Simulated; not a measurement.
# How long does r²SCAN take for SnSiCl2?

SnSiCl2 (SMILES [Cl][Sn]1[Si][Cl]->1) has 4 atoms, and is taken here as neutral and with spin multiplicity 3, which need not be its ground state. A run at the r²SCAN-D4/def2-SVP level (80 basis functions) took 3.0 s, on 2 threads of an Arm Neoverse V1.

Neighbour distances: Sn–Cl 2.42 to 2.60 Å, Sn–Si 2.66 Å, Si–Cl 2.51 Å. Single points, computed with an electronic-structure code. Settings: unrestricted. Each run used 2 threads of an Arm Neoverse V1.
- r²SCAN-D4 (def2-SVP, 80 functions; no search from other starts; core potential): 3.0 s; energy −1423.84614 hartree
- HF (STO-3G, 54 functions): 1.4 s; energy −7158.12289 hartree

No cost ratio is given, since the runs differ in settings.

The r²SCAN-D4/def2-SVP run was launched with `dft run input.yaml --threads 2 --pin off --max-ram 4350MiB --events-out events.jsonl --progress --plain --runs-dir runs`.

Times are wall-clock times, each measured once on a host shared with other jobs, which makes it rough. The program was a development build of December 2026, and later builds may differ in speed. Unless noted, its times include a search for a lower state from other starts. The results hold for the settings shown, and need not be converged.
